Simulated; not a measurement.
Timings for AlBH4S2: BLYP and CAM-B3LYP

AlBH4S2 has 8 atoms, and is taken here as neutral and with spin multiplicity 1. A geometry optimisation at the CAM-B3LYP/def2-SVP level (88 basis functions) finished in 37 s, on 2 threads of an Arm Neoverse N1.

Neighbour distances at the start include: S–S 2.09 Å, Al–S 2.27 to 2.52 Å, Al–B 2.05 Å, S–H 1.34 Å. Geometry optimisations, run with an electronic-structure code. Settings: def2-SVP (88 functions).

Method     Energy (hartree)  Dipole (D)  Wall time  Hardware                                        Notes
BLYP-D4    −1065.69163       1.55        49 s       1 thread, Intel Xeon Platinum 8375C (Ice Lake)
CAM-B3LYP  −1065.70052       1.73        37 s       2 threads, Arm Neoverse N1                      no search from other starts

No cost ratio is given, since the runs differ in hardware and settings.

The CAM-B3LYP run was launched with:
    dft run input.yaml --threads 2 --pin off --max-ram 3072MiB --backend cpu --events-out ev --progress --plain --runs-dir out

Each time is the wall time of a single run on a shared host, where other jobs can slow it. The times of the program are those of a development build of December 2026. Unless noted, its times include a search for a lower state from other starts. Results belong to these settings; their convergence is not shown here.
